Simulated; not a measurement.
# Ti34Cu2O72 at 2 levels of theory: results, times and hardware

The system is a supercell of composition Ti34Cu2O72. A run at the HSE06 level (108 atoms, 1×1×1 shifted k mesh) took 2.6 min, on one NVIDIA H100 GPU and 4 threads of an AMD EPYC 7R13 (Zen 3). Every run below took under five minutes.

Cell: 108 atoms, edges of 11.311, 11.311 and 9.548 Å, angles of 90°, 11.31 Å³ per atom. Single points with forces, populations and analysis of states, computed with an electronic-structure code. Settings: a 1×1×1 shifted k mesh; no spin polarisation; symmetry off. Each one ran with one NVIDIA H100 GPU and 4 threads of an AMD EPYC 7R13 (Zen 3).

| Method | Basis | Gap (eV) | Largest force (eV/Å) | Wall time |
| --- | --- | --- | --- | --- |
| r²SCAN | PAW, 500 eV | 0.05 | 0.130 | 23 s |
| HSE06 | PAW, 420 eV | 0.22 | 0.340 | 2.6 min |

No cost ratio is given, since the runs differ in settings. At one k point in this cell, the results of HSE06 may be off.

The HSE06 run was launched with `dft run in.yaml --threads 4 --pin off --max-ram 61750MiB --runs-dir r --events-out ev --progress --plain --backend cuda --devices 0, --max-vram 37GiB`.

Times are wall-clock times, each measured once on a host shared with other jobs, which makes it rough. Other jobs may have used the GPU too. The times of the program are those of a development build of December 2026. Gaps lie between the cell's highest filled and lowest empty level on the k mesh. Results belong to these settings; their convergence is not shown here.
